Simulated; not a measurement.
# B4P5: results and run times by method

B4P5 has 9 atoms, and is taken here with a charge of −1 and with spin multiplicity 1. A run at the CCSD(T)/def2-SVPD level (200 basis functions) took 73 s, on 4 threads of an Arm Neoverse V1, building on an earlier run. Every run below took under five minutes.

Neighbour distances: P–P 2.28 to 2.36 Å, B–P 1.80 to 1.98 Å, B–B 1.57 to 1.88 Å. Single points, run with an electronic-structure code. Settings: no search from other starts; started from an earlier run. Each one ran with 4 threads of an Arm Neoverse V1.
- PBE-D4 (def2-TZVPD, 363 functions; also forces): 11 s; energy −1805.45638 hartree, HOMO–LUMO gap 1.93 eV
- r²SCAN-D4 (def2-TZVPD, 363 functions): 17 s; energy −1806.16994 hartree, HOMO–LUMO gap 2.21 eV
- HF (def2-TZVPD, 363 functions): 13 s; energy −1802.50419 hartree, HOMO–LUMO gap 7.88 eV
- PBE0-D4 (def2-TZVPD, 363 functions): 22 s; energy −1805.59565 hartree, HOMO–LUMO gap 3.55 eV
- RPA@PBE (def2-SVPD, 200 functions; 29 frozen orbitals): 7.5 s; energy −1803.29910 hartree, correlation energy −1.54554 hartree
- CCSD(T) (def2-SVPD, 200 functions; 29 frozen orbitals): 73 s; energy −1802.91000 hartree, correlation energy −1.07738 hartree

No ratio to PBE-D4/def2-TZVPD is drawn for the higher levels, since the runs differ in settings.

The CCSD(T)/def2-SVPD run was launched with `dft run in.yaml --threads 4 --pin off --events-out ev --progress --plain --max-ram 4787MiB`.

Each time is the wall time of a single run on a shared host, where other jobs can slow it. The times of the program are those of a development build of December 2026. Results belong to these settings; their convergence is not shown here.
